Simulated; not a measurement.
# How long does CCSD(T) take for CH8GeN?

CH8GeN (SMILES C[NH2+][GeH3]) has 11 atoms, and is taken here with a charge of +1 and with spin multiplicity 1. A run at the CCSD(T)/def2-TZVP level (158 basis functions) finished in 38 s, on 2 threads of an Arm Neoverse V1.

Neighbour distances include: Ge–N 2.03 Å, C–N 1.51 Å, Ge–H 1.53 Å, N–H 1.03 Å. Single points, run with an electronic-structure code. Hardware for each run: 2 threads of an Arm Neoverse V1.
- PBE0 (def2-TZVPD, 200 functions; also forces): 6.0 s; energy −2174.08619 hartree, HOMO–LUMO gap 9.44 eV
- CCSD(T) (def2-TZVP, 158 functions; 11 frozen orbitals): 38 s; energy −2172.85257 hartree, correlation energy −0.69232 hartree

No cost ratio is given, since the runs differ in settings.

Another geometry was used too. Neighbour distances include: Ge–N 2.03 Å, C–N 1.48 Å, Ge–H 1.49 Å, N–H 1.02 Å. Single point, run with an electronic-structure code. Settings: def2-SVP (100 functions); no search from other starts. r²SCAN-D4 took 1.7 s on 2 threads of an Arm Neoverse V1. Result: energy −2174.02807 hartree.

The CCSD(T)/def2-TZVP run was launched with `dft run input.yaml --threads 2 --pin off --max-ram 4350MiB --events-out events.jsonl --progress --plain --runs-dir runs`.

Each time is the wall time of a single run on a shared host, where other jobs can slow it. The times of the program are those of a development build of December 2026. Unless noted, its times include a search for a lower state from other starts. Results belong to these settings; their convergence is not shown here.
